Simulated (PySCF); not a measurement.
# The cost of calculations on C6H14N

C6H14N (SMILES CCCC1C[NH2+]C1) has 21 atoms, and is taken here with a charge of +1 and with spin multiplicity 1. An NMR calculation at the HSE06/pcSseg-1 level (189 basis functions) took 58 s in PySCF, on 1 thread of an Arm Neoverse V1. Every run below took under a minute.

Neighbour distances: C–N 1.50 Å, C–C 1.52 to 1.54 Å, N–H 1.02 Å, C–H 1.09 Å. NMR calculations, run with PySCF 2.14.0 (with in-house routines). Settings: density fitting. Each one ran with 1 thread of an Arm Neoverse V1.

| Method | Basis | Mean C shielding (ppm) | Mean H shielding (ppm) | HOMO–LUMO gap (eV) | Wall time | Notes |
| --- | --- | --- | --- | --- | --- | --- |
| B97-D | 6-31++G** (210 functions) | 154.7 | 28.97 | 5.73 | 47 s | also field gradients |
| HSE06 | pcSseg-1 (189 functions) | 146.6 | 28.77 | 7.47 | 58 s | also field gradients |
| PBE0 | pcSseg-1 (189 functions) | 147.5 | 28.76 | 8.25 | 26 s | also field gradients |
| mPW1PW91 | IGLO-II (238 functions) | 149.2 | 29.23 | 9.07 | 46 s | continuum solvent, benzene |

No ratio to B97-D/6-31++G** is drawn for HSE06/pcSseg-1, PBE0/pcSseg-1 or mPW1PW91/IGLO-II, since the runs differ in settings.

Each time is the wall time of a single run on a host shared with other jobs, which makes it rough. The results hold for the settings shown, and need not be converged.
